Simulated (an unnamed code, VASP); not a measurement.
What PBE and G₀W₀@PBE cost for MgBr2

The system is a crystal of composition MgBr2. A run at the G₀W₀@PBE level (3 atoms, 4×4×4 k mesh) needed 26 min in the unnamed code, on 2 threads of an Arm Neoverse V1.

Cell: 3 atoms, space group R3m, edges of 6.973 Å, angles of 31°, 26.54 Å³ per atom. Single points, run with the unnamed code. Settings: no spin polarisation.

Method      Basis                                k mesh  Gap (eV)  Pressure (GPa)  Largest force (eV/Å)  Correlation energy (eV/atom)  Wall time  Hardware                                            Notes
PBE         PAW, 420 eV                          8×8×8   3.50      1.7             0.044                 –                             6.0 s      2 threads, Arm Neoverse V1                          also forces, stress and bands on a path
r²SCAN      PAW, 500 eV                          8×8×8   4.26      0.7             0.026                 –                             15 s       2 threads, Arm Neoverse V1                          also forces, stress and bands on a path
HSE06       PAW, 420 eV                          4×4×4   4.63      0.8             0.111                 –                             24 s       4 threads, Arm Neoverse N1                          also forces and stress
RPA@PBE     norm-conserving potentials, 1143 eV  4×4×4   –         –               –                     −9.873                        12 min     1 × NVIDIA H100 + 2 threads, AMD EPYC 7R13 (Zen 3)  response to 227 eV, extrapolated; also fields on a grid
G₀W₀@HSE06  PAW, 420 eV                          4×4×4   6.04      –               –                     –                             7.8 min    2 threads, Arm Neoverse V1                          299 empty bands; screening to 140 eV; contour deformation
G₀W₀@LDA    PAW, 420 eV                          4×4×4   5.33      –               –                     –                             4.9 min    2 threads, Arm Neoverse V1                          299 empty bands; screening to 140 eV; contour deformation
G₀W₀@PBE    PAW, 420 eV                          4×4×4   5.57      –               –                     –                             26 min     2 threads, Arm Neoverse V1                          550 empty bands; screening to 210 eV; contour deformation

No ratio to PBE is drawn for the higher levels, since the runs differ in hardware or settings. The 6.04 eV of G₀W₀@HSE06 is a quasiparticle gap; its starting point has 4.63 eV.

The cell is the same as above. Single points with forces and stress, computed with VASP 6.6.1. Settings: plane waves to 520 eV with PAW (Br, Mg); no spin polarisation.

Method  k mesh  Gap (eV)  Pressure (GPa)  Largest force (eV/Å)
PBE     8×8×8   3.49      1.5             0.029
r²SCAN  8×8×8   4.24      0.5             0.056
HSE06   4×4×4   4.60      0.6             0.133

The gap is 0.75 eV wider with r²SCAN than with PBE.

Starting cell: 3 atoms, space group R3m, edges of 7.246 Å, angles of 29.7°, 27.57 Å³ per atom. Relaxation of cell and atoms, computed with the unnamed code. Settings: plane waves to 500 eV with PAW; an 8×8×8 k mesh; no spin polarisation. r²SCAN+rVV10 took 75 s on 2 threads of an Arm Neoverse V2. Result: relaxed volume 26.52 Å³/atom, gap 4.19 eV.

The G₀W₀@PBE run was launched with:
    dft run input.yaml --threads 2 --pin off --max-ram 3686MiB --backend cpu --events-out ev --progress --plain --runs-dir out

Times are wall-clock times, each measured once on a shared host, where other jobs can slow it. Other jobs may have used the GPU too. The times of the unnamed code are those of a development build of December 2026. Gaps are read on the k mesh, which can miss the band edges. The results hold for the settings shown, and need not be converged.
